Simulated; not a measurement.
# Timings for C5H6BNO: r²SCAN, CCSD(T) and more

C5H6BNO (SMILES Bc1nc(C=C)co1) has 14 atoms, and is taken here as neutral and with spin multiplicity 1. A run at the CCSD(T)/def2-SVP level (142 basis functions) finished in 40 s, on 2 threads of an Intel Xeon Platinum 8375C (Ice Lake). Every run below took under a minute.

Neighbour distances include: C–O 1.34 to 1.39 Å, C–N 1.32 to 1.37 Å, C–C 1.34 to 1.46 Å, B–C 1.53 Å. Single points, run with an electronic-structure code. Each one ran with 2 threads of an Intel Xeon Platinum 8375C (Ice Lake).
- MP2 (def2-TZVPP, 332 functions; 8 frozen orbitals): 17 s; energy −348.21738 hartree, correlation energy −1.31294 hartree
- CCSD(T) (def2-SVP, 142 functions; 8 frozen orbitals): 40 s; energy −347.67728 hartree, correlation energy −1.16584 hartree

No cost ratio is given, since the runs differ in settings.

Another geometry was used too. Neighbour distances include: C–O 1.33 to 1.37 Å, C–N 1.31 to 1.36 Å, C–C 1.33 to 1.45 Å, B–C 1.53 Å. Single point, computed with an electronic-structure code. Settings: def2-SVP (142 functions); no search from other starts. r²SCAN-D4 took 2.5 s on 2 threads of an Intel Xeon Platinum 8375C (Ice Lake). Result: energy −348.45611 hartree, HOMO–LUMO gap 3.13 eV.

The CCSD(T)/def2-SVP run was launched with `dft run input.yaml --threads 2 --pin off --max-ram 5220MiB --events-out events.jsonl --progress --plain --runs-dir runs`.

Times are wall-clock times, each measured once on a host shared with other jobs, which makes it rough. The program was a development build of December 2026, and later builds may differ in speed. Unless noted, its times include a search for a lower state from other starts. The results hold for the settings shown, and need not be converged.
